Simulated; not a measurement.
# What HF and r²SCAN cost for CH6LiSbSi

CH6LiSbSi has 10 atoms, and is taken here as neutral and with spin multiplicity 1. A run at the r²SCAN-D4/def2-SVP level (97 basis functions) needed 2.3 s, on 2 threads of an Arm Neoverse V2.

Neighbour distances include: Si–Sb 2.40 Å, C–Sb 2.17 Å, Li–Sb 2.76 Å, Li–C 2.42 Å. Single points, run with an electronic-structure code. Each run used 2 threads of an Arm Neoverse V2.

| Method | Basis | Energy (hartree) | Wall time | Notes |
| --- | --- | --- | --- | --- |
| r²SCAN-D4 | def2-SVP (97 functions) | −578.80243 | 2.3 s | no search from other starts; core potential |
| HF | STO-3G (52 functions) | −6585.16344 | 0.34 s |  |

No cost ratio is given, since the runs differ in settings.

The r²SCAN-D4/def2-SVP run was launched with `dft run input.yaml --threads 2 --pin off --max-ram 4350MiB --events-out events.jsonl --progress --plain --runs-dir runs`.

Each time is the wall time of a single run on a host shared with other jobs, which makes it rough. The times of the program are those of a development build of December 2026. Unless noted, its times include a search for a lower state from other starts. Results belong to these settings; their convergence is not shown here.
